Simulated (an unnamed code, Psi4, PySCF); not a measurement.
# What PBE and CCSDTQ cost for SnH4

SnH4 has 5 atoms, and is taken here as neutral and with spin multiplicity 3, which need not be its ground state. A run at the CCSDTQ/def2-SVP level (46 basis functions) needed 78 s in the unnamed code, on one NVIDIA H100 GPU and 2 threads of an AMD EPYC 7R13 (Zen 3).

Neighbour distances: Sn–H 1.70 Å. Single points, run with the unnamed code. Settings: core potential.

| Method | Basis | Energy (hartree) | Correlation energy (hartree) | Wall time | Hardware | Notes |
| --- | --- | --- | --- | --- | --- | --- |
| PBE | def2-TZVPP (106 functions) | −216.39135 | – | 33 s | 1 × NVIDIA H100 + 2 threads, AMD EPYC 7R13 (Zen 3) | unrestricted |
| r²SCAN | def2-TZVPP (106 functions) | −216.47926 | – | 11 s | 1 × NVIDIA H100 + 2 threads, AMD EPYC 7R13 (Zen 3) | unrestricted |
| HF | def2-TZVPP (106 functions) | −215.37411 | – | 9.5 s | 1 thread, AMD EPYC 7R13 (Zen 3) | unrestricted |
| B3LYP | def2-TZVPP (106 functions) | −216.48105 | – | 35 s | 1 × NVIDIA H100 + 2 threads, AMD EPYC 7R13 (Zen 3) | unrestricted |
| HSE06 | def2-TZVPP (106 functions) | −216.39770 | – | 31 s | 1 × NVIDIA H100 + 2 threads, AMD EPYC 7R13 (Zen 3) | unrestricted |
| PBE0 | def2-TZVPP (106 functions) | −216.39976 | – | 12 s | 1 × NVIDIA H100 + 2 threads, AMD EPYC 7R13 (Zen 3) | unrestricted |
| B2PLYP | def2-TZVPP (106 functions) | −216.10316 | – | 12 s | 1 × NVIDIA H100 + 2 threads, AMD EPYC 7R13 (Zen 3) | 9 frozen orbitals; unrestricted |
| RPA@PBE | def2-TZVPP (106 functions) | −215.63010 | −0.28742 | 10 s | 1 × NVIDIA H100 + 2 threads, AMD EPYC 7R13 (Zen 3) | 9 frozen orbitals; unrestricted |
| CCSD(T) | def2-TZVPP (106 functions) | −215.52239 | −0.14828 | 51 s | 1 × NVIDIA H100 + 2 threads, AMD EPYC 7R13 (Zen 3) | 9 frozen orbitals; unrestricted |
| CCSDT(Q) | def2-TZVPP (106 functions) | −215.52447 | −0.15035 | 89 s | 1 × NVIDIA H100 + 2 threads, AMD EPYC 7R13 (Zen 3) | 9 frozen orbitals; unrestricted |
| CCSDTQ | def2-SVP (46 functions) | −215.48043 | −0.12467 | 78 s | 1 × NVIDIA H100 + 2 threads, AMD EPYC 7R13 (Zen 3) | 9 frozen orbitals; restricted open-shell |

No ratio to PBE/def2-TZVPP is drawn for the higher levels, because of different settings or searches for a lower state. CCSDT(Q)/def2-TZVPP lies 2.08 millihartree below CCSD(T)/def2-TZVPP.

Neighbour distances: Sn–H 1.70 Å. Single points, computed with PySCF 2.14.0. Settings: unrestricted.

| Method | Basis | Energy (hartree) | Correlation energy (hartree) | Dipole (D) | Notes |
| --- | --- | --- | --- | --- | --- |
| PBE | def2-SVPD (64 functions) | −216.38599 | – | 1.46 | core potential |
| M06-L | def2-SVPD (64 functions) | −216.54237 | – | 1.51 | core potential |
| PBE0 | def2-SVPD (64 functions) | −216.38384 | – | 0.00 | core potential |
| B2PLYP | def2-SVPD (64 functions) | −216.09181 | – | – | 4 frozen orbitals; core potential |
| MP2 | STO-6G (31 functions) | −5996.22123 | −0.05733 | – | 18 frozen orbitals |
| CISD | STO-6G (31 functions) | −5996.31432 | −0.15042 | – | 18 frozen orbitals |
| CCSD(T) | def2-SVPD (64 functions) | −215.52443 | −0.19765 | – | 4 frozen orbitals; core potential |
| CCSDT | STO-6G (31 functions) | −5996.37393 | −0.21003 | – | 18 frozen orbitals |

The geometry is the same as just above. Single points, computed with the unnamed code. Settings: STO-3G (31 functions); unrestricted. Each one ran with 1 thread of an Arm Neoverse V2.

| Method | Energy (hartree) | Wall time | Notes |
| --- | --- | --- | --- |
| BLYP | −5967.16907 | 9.9 s |  |
| full CI | −5965.28978 | 5.4 s | 18 frozen orbitals |

No ratio is drawn from the two times, because of searches for a lower state.

The geometry is the same as just above. Single points, computed with Psi4 1.11. Settings: def2-SVPD (64 functions); unrestricted; core potential.

| Method | Energy (hartree) | Correlation energy (hartree) | Dipole (D) | Notes |
| --- | --- | --- | --- | --- |
| PBE | −216.38599 | – | 1.45 | also forces |
| r²SCAN | −216.47282 | – | 1.63 | also forces |
| B3LYP | −216.46916 | – | 0.00 | also forces |
| DSD-PBEP86 | −215.91484 | – | – | 4 frozen orbitals; density fitting for correlation |
| MP3 | −215.51988 | −0.15270 | – | 4 frozen orbitals |
| CCSD(T) | −215.53299 | −0.16579 | – | 4 frozen orbitals |

The CCSDTQ/def2-SVP run was launched with `dft run in.yaml --threads 2 --pin off --events-out ev --progress --plain --max-ram 16896MiB --backend cuda --devices 0, --max-vram 18GiB`.

Each time is the wall time of a single run on a host shared with other jobs, which makes it rough. Other jobs may have used the GPU too. The times of the unnamed code are those of a development build of December 2026. Unless noted, its times include a search for a lower state from other starts. The results hold for the settings shown, and need not be converged.
